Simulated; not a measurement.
# How long does r²SCAN take for Si2H4O3?

Si2H4O3 (SMILES O=[SiH2].O=[SiH]O) has 9 atoms, and is taken here as neutral and with spin multiplicity 1. A run at the r²SCAN-D4/def2-SVP level (98 basis functions) took 5.1 s, on 2 threads of an AMD EPYC (Zen 3). Every run below took under ten seconds.

Neighbour distances: Si–O 1.50 to 1.62 Å, Si–H 1.44 to 1.46 Å, O–H 0.96 Å. No bond of normal length joins SiH2O2 and SiH2O, which come within 2.35 Å. Single points, run with an electronic-structure code. Each one ran with 2 threads of an AMD EPYC (Zen 3).
- r²SCAN-D4 (def2-SVP, 98 functions; no search from other starts): 5.1 s; energy −806.56383 hartree
- HF (STO-3G, 37 functions): 0.90 s; energy −794.89667 hartree

No cost ratio is given, since the runs differ in settings.

The r²SCAN-D4/def2-SVP run was launched with `dft run input.yaml --threads 2 --pin off --max-ram 4350MiB --events-out events.jsonl --progress --plain --runs-dir runs`.

Each time is the wall time of a single run on a shared host, where other jobs can slow it. The program was a development build of December 2026, and later builds may differ in speed. Unless noted, its times include a search for a lower state from other starts. Results belong to these settings; their convergence is not shown here.
